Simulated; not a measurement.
# BeGa32P32 at 2 levels of theory: results, times and hardware

The system is a supercell of composition BeGa32P32 with a charge of +2 per cell. A run at the HSE06 level (65 atoms, 1×1×1 shifted k mesh) took 33 s, on one NVIDIA GB300 GPU and 8 threads of an Arm Neoverse V2. Every run below took under a minute.

Cell: 65 atoms, edges of 10.877 Å, angles of 90°, 19.80 Å³ per atom. Single point with forces, populations and analysis of states, computed with an electronic-structure code. Settings: plane waves to 420 eV with PAW; a 1×1×1 shifted k mesh; no spin polarisation; symmetry off. HSE06 took 33 s on one NVIDIA GB300 GPU and 8 threads of an Arm Neoverse V2. Result: gap 2.24 eV, largest force 0.079 eV/Å.

Starting cell: 65 atoms, edges of 10.877 Å, angles of 90°, 19.80 Å³ per atom. Its atoms' positions may differ from those above. Relaxation of the atoms, computed with an electronic-structure code. Further output: populations. Settings: plane waves to 420 eV with PAW; a 1×1×1 shifted k mesh; no spin polarisation; symmetry off. PBEsol took 22 s on one NVIDIA GB300 GPU and 8 threads of an Arm Neoverse V2. Result: gap 1.43 eV.

The HSE06 run was launched with `dft run in.yaml --threads 8 --pin off --max-ram 118750MiB --runs-dir r --events-out ev --progress --plain --backend cuda --devices 0,`.

Each time is the wall time of a single run on a shared host, where other jobs can slow it. Other jobs may have used the GPU too. The program was a development build of December 2026, and later builds may differ in speed. Gaps lie between the cell's highest filled and lowest empty level on the k mesh. Results belong to these settings; their convergence is not shown here.
